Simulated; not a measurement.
# Timings for GePHS: PBE, CCSDT(Q) and more

GePHS has 4 atoms, and is taken here as neutral and with spin multiplicity 1. A run at the CCSDT(Q)/cc-pVDZ level (68 basis functions) took 9.4 min, on 1 thread of an Intel Xeon at 2.5 GHz. Every run below took under ten minutes.

Neighbour distances: Ge–S 2.18 Å, Ge–P 2.01 Å, S–H 1.35 Å. Single points, computed with an electronic-structure code. Settings: cc-pVDZ (68 functions); unrestricted. Each run used 1 thread of an Intel Xeon at 2.5 GHz.

| Method | Energy (hartree) | Correlation energy (hartree) | Wall time | Notes |
| --- | --- | --- | --- | --- |
| PBE | −2816.46271 | – | 9.1 s |  |
| r²SCAN | −2817.03611 | – | 19 s |  |
| HF | −2814.15735 | – | 39 s |  |
| B3LYP | −2817.17615 | – | 8.6 s |  |
| PBE0 | −2816.56862 | – | 15 s |  |
| ωB97M-V | −2816.93849 | – | 36 s |  |
| B2PLYP | −2816.41274 | – | 25 s | 24 frozen orbitals |
| RPA@PBE | −2814.67329 | −0.55834 | 13 s | 24 frozen orbitals |
| CCSD(T) | −2814.53444 | −0.37709 | 2.0 min | 24 frozen orbitals |
| CCSDT(Q) | −2814.53969 | −0.38233 | 9.4 min | 24 frozen orbitals |

No ratio to PBE is drawn for the higher levels, because of searches for a lower state. ⟨S²⟩ of the unrestricted determinant reaches 0.59, against 0.00 for a pure spin state. CCSDT(Q) lies 5.25 millihartree below CCSD(T). The T1 diagnostic reaches 0.081, so coupled cluster is less dependable here than usual. A busy host probably lengthened several of these runs.

Another geometry was used too. Neighbour distances: Ge–S 2.19 Å, Ge–P 2.00 Å, S–H 1.29 Å. The geometry need not be a minimum. Single points, computed with an electronic-structure code. Settings: cc-pVDZ (68 functions). Each run used 1 thread of an Intel Xeon at 2.5 GHz.

| Method | Energy (hartree) | Correlation energy (hartree) | Wall time | Notes |
| --- | --- | --- | --- | --- |
| PBE | −2816.45954 | – | 11 s | unrestricted |
| MP2 | −2814.48727 | −0.33664 | 7.5 s | 24 frozen orbitals |

No ratio is drawn from the two times, since the runs differ in settings. A busy host probably lengthened the runs of PBE and MP2.

The CCSDT(Q) run was launched with `dft run in.yaml --threads 1 --pin off --events-out ev --progress --plain --max-ram 2393MiB`.

Times are wall-clock times, each measured once on a shared host, where other jobs can slow it. The times of the program are those of a development build of December 2026. Unless noted, its times include a search for a lower state from other starts. The results hold for the settings shown, and need not be converged.
